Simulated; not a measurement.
# C6H15Al: results and run times by method

C6H15Al has 22 atoms, and is taken here as neutral and with spin multiplicity 1. A run at the CCSD(T)/def2-TZVPP level finished in 19 s, on one NVIDIA H100 GPU and 4 threads of an AMD EPYC 7R13 (Zen 3). Every run below took under a minute.

Neighbour distances: Al–C 1.98 to 2.29 Å, C–C 1.39 to 1.53 Å, Al–H 1.67 Å, C–H 1.09 to 1.11 Å. The geometry comes from a search for a transition state. Single points, run with an electronic-structure code. Settings: def2-TZVPP. Each run used one NVIDIA H100 GPU and 4 threads of an AMD EPYC 7R13 (Zen 3).

| Method | Energy (hartree) | Dipole (D) | Wall time | Notes |
| --- | --- | --- | --- | --- |
| PBE-D4 | −479.68290 | 1.31 | 4.9 s | also forces |
| r²SCAN-D4 | −479.97523 | 1.45 | 5.3 s | also forces |
| B3LYP-D4 | −480.21431 | 1.53 | 5.5 s | also forces |
| PBE0-D4 | −479.74722 | 1.53 | 6.9 s | also forces |
| ωB97M-V | −479.97830 | 1.67 | 10 s | also forces |
| B2PLYP | −479.78992 | – | 8.5 s |  |
| MP2 | −479.04338 | – | 4.8 s |  |
| CCSD(T) | −479.17593 | – | 19 s |  |

No ratio to PBE-D4 is drawn for the higher levels, because of different settings or a GPU on a shared host.

Times are wall-clock times, each measured once on a host shared with other jobs, which makes it rough. Other jobs may have used the GPU too. The program was a development build of December 2026, and later builds may differ in speed. Unless noted, its times include a search for a lower state from other starts. The results hold for the settings shown, and need not be converged.
